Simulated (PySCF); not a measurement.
# C11H15N3O5 at 3 levels of theory: results, times and hardware

C11H15N3O5 (SMILES CC(=O)Nc1ncc(C2CC(O)C(CO)O2)c(=O)[nH]1) has 34 atoms, and is taken here as neutral and with spin multiplicity 1. An NMR calculation at the B3LYP/pcSseg-1 level (398 basis functions) finished in 13 min in PySCF, on 1 thread of an AMD EPYC 9R14 (Zen 4).

Neighbour distances include: C–O 1.21 to 1.42 Å, C–N 1.30 to 1.40 Å, C–C 1.36 to 1.54 Å, O–H 0.96 to 0.97 Å. NMR calculations, computed with PySCF 2.14.0 (with in-house routines). Settings: pcSseg-1 (398 functions); density fitting. Each run used 1 thread of an AMD EPYC 9R14 (Zen 4).
- PBE: 14 min; mean C shielding 75.5 ppm, mean H shielding 27.32 ppm, HOMO–LUMO gap 2.65 eV
- B3LYP: 13 min; mean C shielding 73.4 ppm, mean H shielding 27.54 ppm, HOMO–LUMO gap 4.66 eV
- PBE0: 6.1 min; mean C shielding 79.8 ppm, mean H shielding 27.42 ppm, HOMO–LUMO gap 5.09 eV

No ratio to PBE is drawn for B3LYP or PBE0, because of possibly different loads on the hosts. A busy host probably lengthened the runs of PBE, B3LYP and PBE0.

Each time is the wall time of a single run on a shared host, where other jobs can slow it. The results hold for the settings shown, and need not be converged.
